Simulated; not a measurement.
BGeSiH: results and run times by method

BGeSiH has 4 atoms, and is taken here as neutral and with spin multiplicity 3, which need not be its ground state. A run at the CCSDT(Q)/cc-pVDZ level (64 basis functions) needed 2.0 min, on 1 thread of an Arm Neoverse V2. Every run below took under five minutes.

Neighbour distances: Ge–Si 2.53 Å, B–Ge 1.82 Å, B–Si 1.87 Å, Ge–H 1.53 Å. Single points, run with an electronic-structure code. Each one ran with 1 thread of an Arm Neoverse V2.

Method          Basis                   Energy (hartree)  Correlation energy (hartree)  Dipole (D)  Wall time  Notes
BLYP            cc-pVDZ (64 functions)  −2391.76198       –                             –           16 s       unrestricted
PBE             cc-pVDZ (64 functions)  −2391.22016       –                             –           18 s       unrestricted
B97M-V          cc-pVDZ (64 functions)  −2391.26509       –                             –           79 s       unrestricted
r²SCAN          cc-pVDZ (64 functions)  −2391.66563       –                             1.71        48 s       unrestricted; also forces
HF              cc-pVDZ (64 functions)  −2389.33353       –                             –           5.5 s      unrestricted
B3LYP           cc-pVDZ (64 functions)  −2391.77738       –                             –           9.0 s      unrestricted
PBE0            cc-pVDZ (64 functions)  −2391.29835       –                             1.80        6.5 s      unrestricted; also forces
ωB97M-V         cc-pVDZ (64 functions)  −2391.56034       –                             1.77        30 s       unrestricted; also forces
B2PLYP          cc-pVDZ (64 functions)  −2391.13642       –                             –           8.5 s      20 frozen orbitals; unrestricted
RPA@PBE         cc-pVDZ (64 functions)  −2389.72353       −0.43036                      –           20 s       20 frozen orbitals; unrestricted
SC-NEVPT2(4,6)  6-31G (53 functions)    −2389.10995       –                             –           9.5 s      frozen core; restricted open-shell; also forces
CCSD(T)         cc-pVDZ (64 functions)  −2389.60909       −0.28455                      –           32 s       20 frozen orbitals; restricted open-shell; also forces
CCSDT(Q)        cc-pVDZ (64 functions)  −2389.61348       −0.27995                      –           2.0 min    20 frozen orbitals; unrestricted

No ratio to PBE/cc-pVDZ is drawn for the higher levels, because of different settings or searches for a lower state. The T1 diagnostic reaches 0.080, so coupled cluster is less dependable here than usual.

The CCSDT(Q)/cc-pVDZ run was launched with:
    dft run in.yaml --threads 1 --pin off --events-out ev --progress --plain --max-ram 2393MiB

Each time is the wall time of a single run on a shared host, where other jobs can slow it. The program was a development build of December 2026, and later builds may differ in speed. Unless noted, its times include a search for a lower state from other starts. Results belong to these settings; their convergence is not shown here.
